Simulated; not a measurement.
Timings for C2H7AlO2: r²SCAN and PBE0

C2H7AlO2 has 12 atoms, and is taken here as neutral and with spin multiplicity 3, which need not be its ground state. A run at the PBE0/def2-TZVPD level (260 basis functions) took 14 s, on 2 threads of an Intel Xeon 6975P-C (Granite Rapids). Every run below took under a minute.

Neighbour distances include: Al–O 1.71 to 1.98 Å, Al–C 1.95 to 1.96 Å, C–O 1.53 Å, O–H 0.96 to 0.97 Å. Single point, computed with an electronic-structure code. Settings: def2-TZVPD (260 functions); unrestricted. PBE0 took 14 s on 2 threads of an Intel Xeon 6975P-C (Granite Rapids). Result: energy −472.89384 hartree.

Another geometry was used too. Neighbour distances include: Al–O 1.64 to 1.90 Å, Al–C 1.99 to 2.00 Å, C–O 1.49 Å, O–H 0.94 to 0.96 Å. Single point, run with an electronic-structure code. Settings: def2-SVP (109 functions); unrestricted; no search from other starts. r²SCAN-D4 took 2.2 s on 2 threads of an Intel Xeon 6975P-C (Granite Rapids). Result: energy −472.72563 hartree.

The PBE0/def2-TZVPD run was launched with:
    dft run input.yaml --threads 2 --pin off --max-ram 5220MiB --events-out events.jsonl --progress --plain --runs-dir runs

Each time is the wall time of a single run on a shared host, where other jobs can slow it. The times of the program are those of a development build of December 2026. Unless noted, its times include a search for a lower state from other starts. The results hold for the settings shown, and need not be converged.
